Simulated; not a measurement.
# C5H5FSe: results and run times by method

C5H5FSe (SMILES Cc1cc(F)c[se]1) has 12 atoms, and is taken here as neutral and with spin multiplicity 1. A run at the CCSD(T)/def2-SVP level (141 basis functions) took 20 s, on 2 threads of an Intel Xeon 6975P-C (Granite Rapids). Every run below took under a minute.

Neighbour distances: C–Se 1.87 to 1.89 Å, C–F 1.34 Å, C–C 1.37 to 1.50 Å, C–H 1.10 to 1.11 Å. Single points, computed with an electronic-structure code. Each one ran with 2 threads of an Intel Xeon 6975P-C (Granite Rapids).

| Method | Basis | Energy (hartree) | Correlation energy (hartree) | Wall time | Notes |
| --- | --- | --- | --- | --- | --- |
| MP2 | def2-TZVPP (304 functions) | −2692.93678 | −1.32765 | 11 s | 15 frozen orbitals |
| CCSD(T) | def2-SVP (141 functions) | −2692.13240 | −1.15878 | 20 s | 15 frozen orbitals |

No ratio is drawn from the two times, since the runs differ in settings.

Another geometry was used too. Neighbour distances: C–Se 1.85 to 1.88 Å, C–F 1.34 Å, C–C 1.36 to 1.49 Å, C–H 1.07 to 1.09 Å. Single point, run with an electronic-structure code. Settings: def2-SVP (141 functions); no search from other starts. r²SCAN-D4 took 1.6 s on 2 threads of an Intel Xeon 6975P-C (Granite Rapids). Result: energy −2694.24242 hartree, HOMO–LUMO gap 4.38 eV.

The CCSD(T)/def2-SVP run was launched with `dft run input.yaml --threads 2 --pin off --max-ram 5220MiB --events-out events.jsonl --progress --plain --runs-dir runs`.

Each time is the wall time of a single run on a host shared with other jobs, which makes it rough. The program was a development build of December 2026, and later builds may differ in speed. Unless noted, its times include a search for a lower state from other starts. The results hold for the settings shown, and need not be converged.
